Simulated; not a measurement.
# How long does CCSD(T) take for Li3H6?

Li3H6 has 9 atoms, and is taken here with a charge of −1 and with spin multiplicity 5, which need not be its ground state. A run at the CCSD(T)/def2-TZVPPD level (168 basis functions) took 3.4 min, on 4 threads of an Arm Neoverse V2, building on an earlier run.

No bond of normal length joins its 9 pieces, which come within 0.78 Å. Single points, computed with an electronic-structure code. Settings: unrestricted. Each run used 4 threads of an Arm Neoverse V2.

| Method | Basis | Energy (hartree) | Correlation energy (hartree) | Wall time | Notes |
| --- | --- | --- | --- | --- | --- |
| BLYP-D4 | def2-TZVPD (105 functions) | −26.03934 | – | 0.90 s | no search from other starts; started from an earlier run |
| PBE-D4 | def2-TZVPD (105 functions) | −25.95449 | – | 0.90 s | no search from other starts; started from an earlier run |
| B97M-V | def2-TZVPD (105 functions) | −26.07048 | – | 3.8 s | no search from other starts; started from an earlier run |
| r²SCAN-D4 | def2-TZVPD (105 functions) | −25.99840 | – | 1.7 s | no search from other starts; started from an earlier run |
| HF | STO-3G (21 functions) | −25.17840 | – | 0.05 s | no search from other starts |
| HSE06-D4 | def2-TZVPD (105 functions) | −25.95855 | – | 1.1 s | no search from other starts; started from an earlier run |
| PBE0-D4 | def2-TZVPD (105 functions) | −25.96481 | – | 1.5 s | started from an earlier run |
| ωB97X-V | def2-TZVPD (105 functions) | −25.96304 | – | 3.8 s | no search from other starts; started from an earlier run |
| MP2 | def2-TZVPD (105 functions) | −25.87743 | −0.20204 | 0.35 s | no frozen orbitals; no search from other starts; started from an earlier run |
| RPA@PBE | def2-TZVPD (105 functions) | −26.15153 | −0.49440 | 1.4 s | no frozen orbitals; no search from other starts; started from an earlier run |
| CCSD(T) | def2-TZVPPD (168 functions) | −25.94278 | −0.26496 | 3.4 min | no frozen orbitals; no search from other starts; started from an earlier run |

No ratio to PBE-D4/def2-TZVPD is drawn for the higher levels, because of different settings or a start from an earlier run. The highest filled level lies above zero in at least one run, where the extra charge is then held only by the finite basis.

The CCSD(T)/def2-TZVPPD run was launched with `dft run in.yaml --threads 4 --pin off --events-out ev --progress --plain --max-ram 3916MiB`.

Times are wall-clock times, each measured once on a host shared with other jobs, which makes it rough. The program was a development build of December 2026, and later builds may differ in speed. Unless noted, its times include a search for a lower state from other starts. Results belong to these settings; their convergence is not shown here.
